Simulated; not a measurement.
# What HF and r²SCAN cost for AlSiNH3Cl

AlSiNH3Cl (SMILES [Cl][AlH-]1[NH+]=[SiH]1) has 7 atoms, and is taken here as neutral and with spin multiplicity 1. A run at the r²SCAN-D4/def2-SVP level (83 basis functions) finished in 0.76 s, on 2 threads of an Intel Xeon 6975P-C (Granite Rapids). Every run below took under ten seconds.

Neighbour distances include: Al–Cl 2.03 Å, Al–Si 2.45 Å, Si–N 1.71 Å, Al–N 1.86 Å. Single points, run with an electronic-structure code. Hardware for each run: 2 threads of an Intel Xeon 6975P-C (Granite Rapids).
- r²SCAN-D4 (def2-SVP, 83 functions; no search from other starts): 0.76 s; energy −1048.27763 hartree, HOMO–LUMO gap 3.62 eV
- HF (STO-3G, 35 functions): 0.10 s; energy −1034.75084 hartree

No cost ratio is given, since the runs differ in settings.

The r²SCAN-D4/def2-SVP run was launched with `dft run input.yaml --threads 2 --pin off --max-ram 4350MiB --events-out events.jsonl --progress --plain --runs-dir runs`.

Each time is the wall time of a single run on a shared host, where other jobs can slow it. The times of the program are those of a development build of December 2026. Unless noted, its times include a search for a lower state from other starts. The results hold for the settings shown, and need not be converged.
